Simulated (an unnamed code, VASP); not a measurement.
# The cost of calculations on TiRu4Ge

The system is a crystal of composition TiRu4Ge. A run at the r²SCAN level (6 atoms, 12×12×6 k mesh) needed 49 s in the unnamed code, on 1 thread of an Arm Neoverse V2.

Starting cell: 6 atoms, space group P6/mmm, edges of 3.595, 3.595 and 8.991 Å, angles of 90°, 90° and 120°, 16.77 Å³ per atom. Relaxation of cell and atoms, computed with VASP 6.6.1. Settings: plane waves to 500 eV with PAW (Ge_d, Ru_pv, Ti_sv); a 5×5×2 k mesh; no spin polarisation; PBE. Result: relaxed volume 14.60 Å³/atom, no gap.

Another cell: 6 atoms, space group P6/mmm, edges of 4.330, 4.330 and 5.416 Å, angles of 90°, 90° and 120°, 14.66 Å³ per atom. Single point with forces and stress, run with the unnamed code. Settings: plane waves to 500 eV with PAW; a 12×12×6 k mesh; no spin polarisation. r²SCAN took 49 s on 1 thread of an Arm Neoverse V2. Result: no gap, pressure −4.8 GPa, largest force 0.133 eV/Å.

The r²SCAN run was launched with `dft run input.yaml --threads 1 --pin off --max-ram 2560MiB --backend cpu --events-out ev --progress --plain --runs-dir out`.

Times are wall-clock times, each measured once on a host shared with other jobs, which makes it rough. The times of the unnamed code are those of a development build of December 2026. The results hold for the settings shown, and need not be converged.
